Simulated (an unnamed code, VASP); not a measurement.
Timings for Ti4Bi2O11: r²SCAN, HSE06 and more

The system is a crystal of composition Ti4Bi2O11. A run at the HSE06 level (17 atoms, 2×2×2 k mesh) needed 2.2 min in the unnamed code, on 6 threads of an Intel Xeon Platinum 8488C (Sapphire Rapids).

Cell: 17 atoms, space group C2/m, edges of 7.671, 7.671 and 10.254 Å, angles of 131°, 131° and 27.9°, 12.24 Å³ per atom. Single points with forces, stress, DOS, Bader charges, populations and fields on a grid, computed with the unnamed code. Settings: a 2×2×2 k mesh; no spin polarisation. Each one ran with 6 threads of an Intel Xeon Platinum 8488C (Sapphire Rapids).

Method  Basis                         Gap (eV)  Pressure (GPa)  Largest force (eV/Å)  Wall time  Notes
r²SCAN  PAW (an earlier set), 500 eV  2.79      0.0             0.012                 46 s       also bands on a path
HSE06   PAW (an earlier set), 420 eV  3.87      −2.1            0.270                 2.2 min    also bands on a path
PBE0    PAW (an earlier set), 420 eV  4.62      −2.3            0.262                 65 s

No ratio to r²SCAN is drawn for HSE06 or PBE0, since the runs differ in settings.

The cell is the same as above. Single point with forces and stress, run with VASP 6.6.1. Settings: plane waves to 520 eV with PAW (Bi_d, O, Ti_sv); a 2×2×2 k mesh; no spin polarisation; PBE0 (PRECFOCK = Fast) on one NVIDIA H100 GPU and 4 MPI ranks on an AMD EPYC 7R13 (Zen 3). Result: gap 4.62 eV, pressure −2.0 GPa, largest force 0.167 eV/Å.

Starting cell: 17 atoms, space group C2/m, edges of 7.564, 7.564 and 10.148 Å, angles of 130.9°, 130.9° and 29.1°, 12.24 Å³ per atom. Relaxation of cell and atoms, run with the unnamed code. Settings: plane waves to 500 eV with PAW (an earlier set); a 2×2×2 k mesh; no spin polarisation. r²SCAN took 58 s on 6 threads of an Intel Xeon Platinum 8488C (Sapphire Rapids). Result: relaxed volume 12.24 Å³/atom, gap 2.79 eV.

The HSE06 run was launched with:
    dft run input.yaml --threads 6 --pin off --max-ram 14336MiB --backend cpu --events-out ev --progress --plain --runs-dir out

Each time is the wall time of a single run on a host shared with other jobs, which makes it rough. The times of the unnamed code are those of a development build of December 2026. Gaps are read on the k mesh, which can miss the band edges. The 2×2×2 mesh is coarse, and a denser one would cost more. The results hold for the settings shown, and need not be converged.
